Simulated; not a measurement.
TaAlH3O3Cl5 at 10 levels of theory: results, times and hardware

TaAlH3O3Cl5 has 13 atoms, and is taken here as neutral and with spin multiplicity 1. A run at the CCSD(T)/def2-TZVPP level finished in 42 s, on one NVIDIA H100 GPU and 4 threads of an AMD EPYC 7R13 (Zen 3). Every run below took under a minute.

Neighbour distances include: Ta–Cl 2.28 to 2.63 Å, Ta–Al 3.30 Å, Ta–O 2.09 Å, Al–Cl 2.29 Å. Single points, run with an electronic-structure code. Settings: def2-TZVPP; core potential. Hardware for each run: one NVIDIA H100 GPU and 4 threads of an AMD EPYC 7R13 (Zen 3).

Method     Energy (hartree)  Dipole (D)  Wall time  Notes
LDA        −2818.49818       0.76        2.6 s      also forces
PBE-D4     −2827.40737       0.76        2.8 s      also forces
B97M-V     −2827.96175       0.77        4.8 s      also forces
r²SCAN-D4  −2828.43700       0.79        3.1 s      also forces
B3LYP-D4   −2828.80464       0.75        3.2 s      also forces
PBE0-D4    −2827.55929       0.76        2.6 s      also forces
ωB97M-V    −2828.39930       0.76        4.2 s      also forces
B2PLYP     −2827.64690       –           3.0 s
MP2        −2825.00993       –           3.3 s
CCSD(T)    −2825.15314       –           42 s

No ratio to PBE-D4 is drawn for the higher levels, because of different settings or a GPU on a shared host.

Each time is the wall time of a single run on a host shared with other jobs, which makes it rough. Other jobs may have used the GPU too. The program was a development build of December 2026, and later builds may differ in speed. Unless noted, its times include a search for a lower state from other starts. Results belong to these settings; their convergence is not shown here.
